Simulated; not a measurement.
CH7Al2N: results and run times by method

CH7Al2N has 11 atoms, and is taken here as neutral and with spin multiplicity 1. A run at the r²SCAN-D4/def2-SVP level (99 basis functions) finished in 1.8 s, on 2 threads of an Arm Neoverse V2. Every run below took under ten seconds.

Neighbour distances include: Al–Al 2.77 Å, Al–N 1.87 to 1.95 Å, Al–C 1.97 Å, C–N 1.57 Å. Single points, run with an electronic-structure code. Each one ran with 2 threads of an Arm Neoverse V2.

Method     Basis                    Energy (hartree)  Wall time  Notes
r²SCAN-D4  def2-SVP (99 functions)  −581.58640        1.8 s      no search from other starts
HF         STO-3G (35 functions)    −573.26337        0.12 s

No ratio is drawn from the two times, since the runs differ in settings.

The r²SCAN-D4/def2-SVP run was launched with:
    dft run input.yaml --threads 2 --pin off --max-ram 4350MiB --events-out events.jsonl --progress --plain --runs-dir runs

Times are wall-clock times, each measured once on a host shared with other jobs, which makes it rough. The program was a development build of December 2026, and later builds may differ in speed. Unless noted, its times include a search for a lower state from other starts. Results belong to these settings; their convergence is not shown here.
